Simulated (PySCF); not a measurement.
# C4H12OP: results and run times by method

C4H12OP (SMILES COCC[PH2+]C) has 18 atoms, and is taken here with a charge of +1 and with spin multiplicity 1. An NMR calculation at the PBE0/pcSseg-1 level (169 basis functions) took 19 s in PySCF, on 1 thread of an Arm Neoverse V1.

Neighbour distances include: C–P 1.80 to 1.81 Å, C–O 1.40 to 1.41 Å, C–C 1.52 Å, P–H 1.40 to 1.41 Å. NMR calculations, computed with PySCF 2.14.0 (with in-house routines). Settings: pcSseg-1 (169 functions); density fitting. Each run used 1 thread of an Arm Neoverse V1.

| Method | Mean C shielding (ppm) | Mean H shielding (ppm) | HOMO–LUMO gap (eV) | Wall time | Notes |
| --- | --- | --- | --- | --- | --- |
| PBE | 142.6 | 27.69 | 5.31 | 29 s |  |
| PBE0 | 148.6 | 27.84 | 8.32 | 19 s | continuum solvent, tetrahydrofuran |

No cost ratio is given, since the runs differ in settings.

Each time is the wall time of a single run on a host shared with other jobs, which makes it rough. Results belong to these settings; their convergence is not shown here.
